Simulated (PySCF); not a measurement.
# Timings for C7H7BF2: ωB97X-D and PBE0

C7H7BF2 (SMILES FC(F)C1=CBC=CC=C1) has 17 atoms, and is taken here as neutral and with spin multiplicity 1. An NMR calculation at the PBE0/pcSseg-1 level (205 basis functions) finished in 30 s in PySCF, on 1 thread of an Arm Neoverse V2.

Neighbour distances include: C–F 1.35 Å, C–C 1.37 to 1.51 Å, B–C 1.53 Å, C–H 1.09 to 1.10 Å. NMR calculations, computed with PySCF 2.14.0 (with in-house routines). Settings: pcSseg-1 (205 functions); density fitting. Each one ran with 1 thread of an Arm Neoverse V2.
- PBE0 (continuum solvent, dichloromethane): 30 s; mean C shielding 34.0 ppm, mean H shielding 23.35 ppm, HOMO–LUMO gap 5.19 eV
- ωB97X-D: 41 s; mean C shielding 34.5 ppm, mean H shielding 23.73 ppm, HOMO–LUMO gap 8.55 eV

No cost ratio is given, since the runs differ in settings.

Times are wall-clock times, each measured once on a shared host, where other jobs can slow it. Results belong to these settings; their convergence is not shown here.
